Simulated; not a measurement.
# Timings for C2H7Si: PBE, CCSD(T) and more

C2H7Si has 10 atoms, and is taken here as neutral and with spin multiplicity 2. A run at the CCSD(T)/def2-TZVPP level (202 basis functions) finished in 2.2 min, on 4 threads of an Intel Xeon at 2.5 GHz. Every run below took under five minutes.

Neighbour distances: Si–C 1.90 Å, C–C 1.47 Å, Si–H 1.49 Å, C–H 1.08 to 1.09 Å. The geometry need not be a minimum. Single points, run with an electronic-structure code. Settings: unrestricted. Hardware for each run: 4 threads of an Intel Xeon at 2.5 GHz.

| Method | Basis | Energy (hartree) | Correlation energy (hartree) | Wall time | Notes |
| --- | --- | --- | --- | --- | --- |
| LDA | def2-TZVPP (202 functions) | −367.93017 | – | 2.0 s |  |
| PBE-D4 | def2-TZVPP (202 functions) | −369.61935 | – | 3.3 s |  |
| B97M-V | def2-TZVPP (202 functions) | −369.81486 | – | 12 s |  |
| r²SCAN-D4 | def2-TZVPP (202 functions) | −369.81231 | – | 5.5 s |  |
| HF | STO-3G (26 functions) | −364.43770 | – | 0.25 s |  |
| B3LYP-D4 | def2-TZVPP (202 functions) | −369.92906 | – | 4.4 s |  |
| PBE0-D4 | def2-TZVPP (202 functions) | −369.66737 | – | 5.5 s |  |
| ωB97M-V | def2-TZVPP (202 functions) | −369.80456 | – | 11 s |  |
| B2PLYP | def2-TZVPP (202 functions) | −369.68387 | – | 8.5 s | 7 frozen orbitals |
| MP2 | def2-QZVPP (394 functions) | −369.23322 | −0.48422 | 29 s | 7 frozen orbitals |
| RPA@PBE | def2-TZVPP (202 functions) | −369.53920 | −0.84116 | 7.0 s | 7 frozen orbitals |
| CCSD(T) | def2-TZVPP (202 functions) | −369.25817 | −0.52208 | 2.2 min | 7 frozen orbitals |

No ratio to PBE-D4/def2-TZVPP is drawn for the higher levels, because of different settings or searches for a lower state.

The CCSD(T)/def2-TZVPP run was launched with `dft run in.yaml --threads 4 --pin off --events-out ev --progress --plain --max-ram 9574MiB`.

Each time is the wall time of a single run on a host shared with other jobs, which makes it rough. The times of the program are those of a development build of December 2026. Unless noted, its times include a search for a lower state from other starts. Results belong to these settings; their convergence is not shown here.
